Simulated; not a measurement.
# The cost of calculations on Mo24AsS46

The system is a supercell of composition Mo24AsS46. A run at the HSE06 level (71 atoms, 1×1×1 shifted k mesh) needed 2.6 min, on one NVIDIA H100 GPU and 4 threads of an AMD EPYC 7R13 (Zen 3), building on an earlier run. Every run below took under five minutes.

Cell: 71 atoms, edges of 10.816, 10.816 and 12.083 Å, angles of 90°, 90° and 120°, 17.24 Å³ per atom. Single points with forces, run with an electronic-structure code. Settings: spin-polarised; total moment held. Each run used one NVIDIA H100 GPU and 4 threads of an AMD EPYC 7R13 (Zen 3).
- PBE (plane waves to 420 eV with PAW (an earlier set); 2×2×2 shifted mesh; started from an earlier run; also populations, field gradients and analysis of states): 48 s; no gap, largest force 0.198 eV/Å, net moment 1.00 μB
- r²SCAN (plane waves to 500 eV with PAW (an earlier set); 1×1×1 shifted mesh): 39 s; gap 0.29 eV, largest force 0.440 eV/Å, net moment 1.00 μB
- HSE06 (plane waves to 420 eV with PAW (an earlier set); 1×1×1 shifted mesh; started from an earlier run; also populations, field gradients and analysis of states): 2.6 min; largest force 0.689 eV/Å

No ratio to PBE is drawn for r²SCAN or HSE06, since the runs differ in settings. At one k point in this cell, the results of HSE06 may be off.

Times are wall-clock times, each measured once on a host shared with other jobs, which makes it rough. Other jobs may have used the GPU too. The times of the program are those of a development build of December 2026. With spin, its times can include a search for a lower state. Gaps lie between the cell's highest filled and lowest empty level on the k mesh. The results hold for the settings shown, and need not be converged.
